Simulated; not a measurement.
How long does CCSDT(Q) take for CH5O?

CH5O has 7 atoms, and is taken here as neutral and with spin multiplicity 2. A run at the CCSDT(Q)/cc-pVDZ level (53 basis functions) needed 18 s, on one NVIDIA H100 GPU and 2 threads of an AMD EPYC 7R13 (Zen 3).

Neighbour distances: O–H 0.97 to 1.14 Å, C–H 1.09 to 1.20 Å. The geometry need not be a minimum. Single points, run with an electronic-structure code. Settings: cc-pVDZ (53 functions).

Method          Energy (hartree)  Correlation energy (hartree)  Dipole (D)  Wall time  Hardware                                            Notes
PBE             −116.09066        –                             –           1.8 s      1 thread, AMD EPYC 7R13 (Zen 3)                     unrestricted
r²SCAN          −116.17250        –                             1.80        1.9 s      1 thread, AMD EPYC 7R13 (Zen 3)                     unrestricted; also forces
HF              −115.53926        –                             –           0.33 s     1 thread, AMD EPYC 7R13 (Zen 3)                     unrestricted
B3LYP           −116.23850        –                             –           1.1 s      1 thread, AMD EPYC 7R13 (Zen 3)                     unrestricted
CAM-B3LYP       −116.17717        –                             –           1.3 s      1 thread, AMD EPYC 7R13 (Zen 3)                     unrestricted
PBE0            −116.10105        –                             1.79        1.4 s      1 thread, AMD EPYC 7R13 (Zen 3)                     unrestricted; also forces
B2PLYP          −116.11080        –                             –           1.5 s      1 thread, AMD EPYC 7R13 (Zen 3)                     2 frozen orbitals; unrestricted
RPA@PBE         −116.09849        −0.57913                      –           2.7 s      1 thread, AMD EPYC 7R13 (Zen 3)                     2 frozen orbitals; unrestricted
SC-NEVPT2(3,3)  −115.88454        –                             –           1.3 s      1 thread, AMD EPYC 7R13 (Zen 3)                     frozen core; restricted open-shell
CCSD(T)         −115.92361        −0.38435                      –           11 s       1 thread, AMD EPYC 7R13 (Zen 3)                     2 frozen orbitals; unrestricted; also forces
CCSDT(Q)        −115.92505        −0.38579                      –           18 s       1 × NVIDIA H100 + 2 threads, AMD EPYC 7R13 (Zen 3)  2 frozen orbitals; unrestricted

No ratio to PBE is drawn for the higher levels, because of different hardware or settings or searches for a lower state. CCSDT(Q) lies 1.44 millihartree below CCSD(T).

The CCSDT(Q) run was launched with:
    dft run in.yaml --threads 2 --pin off --events-out ev --progress --plain --max-ram 24576MiB --backend cuda --devices 0, --max-vram 18GiB

Times are wall-clock times, each measured once on a host shared with other jobs, which makes it rough. Other jobs may have used the GPU too. The times of the program are those of a development build of December 2026. Unless noted, its times include a search for a lower state from other starts. The results hold for the settings shown, and need not be converged.
